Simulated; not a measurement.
# How long does PBE0 take for C4H2F4O3?

C4H2F4O3 (SMILES O=C1OC(F)C(C(F)(F)F)O1) has 13 atoms, and is taken here as neutral and with spin multiplicity 3, which need not be its ground state. A run at the PBE0/def2-SVPD level (257 basis functions) finished in 1.8 min, on 2 threads of an Intel Xeon at 2.7 GHz. Every run below took under five minutes.

Neighbour distances: C–F 1.34 to 1.37 Å, C–O 1.19 to 1.42 Å, C–C 1.53 to 1.55 Å, C–H 1.11 Å. Single point, computed with an electronic-structure code. Settings: def2-SVPD (257 functions); unrestricted. PBE0 took 1.8 min on 2 threads of an Intel Xeon at 2.7 GHz. Result: energy −777.14441 hartree.

Another geometry was used too. Neighbour distances: C–F 1.33 to 1.36 Å, C–O 1.17 to 1.40 Å, C–C 1.54 to 1.55 Å, C–H 1.10 Å. Single point, computed with an electronic-structure code. Settings: def2-SVP (164 functions); unrestricted; no search from other starts. r²SCAN-D4 took 16 s on 2 threads of an Intel Xeon at 2.7 GHz. Result: energy −777.50709 hartree.

The PBE0/def2-SVPD run was launched with `dft run input.yaml --threads 2 --pin off --max-ram 5220MiB --events-out events.jsonl --progress --plain --runs-dir runs`.

Each time is the wall time of a single run on a shared host, where other jobs can slow it. The program was a development build of December 2026, and later builds may differ in speed. Unless noted, its times include a search for a lower state from other starts. Results belong to these settings; their convergence is not shown here.
